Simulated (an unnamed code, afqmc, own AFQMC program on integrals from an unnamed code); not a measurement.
# The cost of calculations on CH6ClFGeSi

CH6ClFGeSi has 11 atoms, and is taken here with a charge of +1 and with spin multiplicity 2. A run at the CCSD(T)/def2-TZVPP level (278 basis functions) finished in 34 s in the unnamed code, on one NVIDIA H100 GPU and 1 thread of an AMD EPYC 7R13 (Zen 3).

Neighbour distances include: Ge–Si 2.38 Å, Si–Cl 2.07 Å, Si–F 1.63 Å, Si–C 1.86 Å. The geometry need not be a minimum. Single points, computed with the unnamed code. Settings: unrestricted. Each run used one NVIDIA H100 GPU and 1 thread of an AMD EPYC 7R13 (Zen 3).

| Method | Basis | Energy (hartree) | Correlation energy (hartree) | Wall time | Notes |
| --- | --- | --- | --- | --- | --- |
| PBE | def2-TZVP (220 functions) | −2967.30579 | – | 7.0 s |  |
| r²SCAN | def2-TZVP (220 functions) | −2967.98192 | – | 7.5 s |  |
| B3LYP | def2-TZVP (220 functions) | −2968.19211 | – | 6.0 s |  |
| PBE0 | def2-TZVP (220 functions) | −2967.42401 | – | 7.5 s |  |
| ωB97M-V | def2-TZVP (220 functions) | −2967.88369 | – | 13 s |  |
| B2PLYP | def2-TZVP (220 functions) | −2967.33821 | – | 6.5 s | 26 frozen orbitals |
| MP2 | def2-QZVPP (523 functions) | −2965.44005 | −0.90759 | 17 s | 26 frozen orbitals |
| CCSD(T) | def2-TZVPP (278 functions) | −2965.39113 | −0.93018 | 34 s | 26 frozen orbitals |

No ratio to PBE/def2-TZVP is drawn for the higher levels, because of different settings or searches for a lower state.

The geometry is the same as above. Single point, computed with afqmc (an in-house AFQMC program). Settings: def2-SVP (126 functions); unrestricted; 31 correlated electrons; integrals made beforehand; AFQMC/CISD (phaseless, with the CISD trial state; statistical error 0.44 millihartree). Result: energy −2964.47700 hartree.

The CCSD(T)/def2-TZVPP run was launched with `dft run in.yaml --threads 1 --pin off --events-out ev --progress --plain --max-ram 16896MiB --backend cuda --devices 0, --max-vram 18GiB`.

Times are wall-clock times, each measured once on a host shared with other jobs, which makes it rough. Other jobs may have used the GPU too. The times of the unnamed code are those of a development build of December 2026. Unless noted, its times include a search for a lower state from other starts. The results hold for the settings shown, and need not be converged.
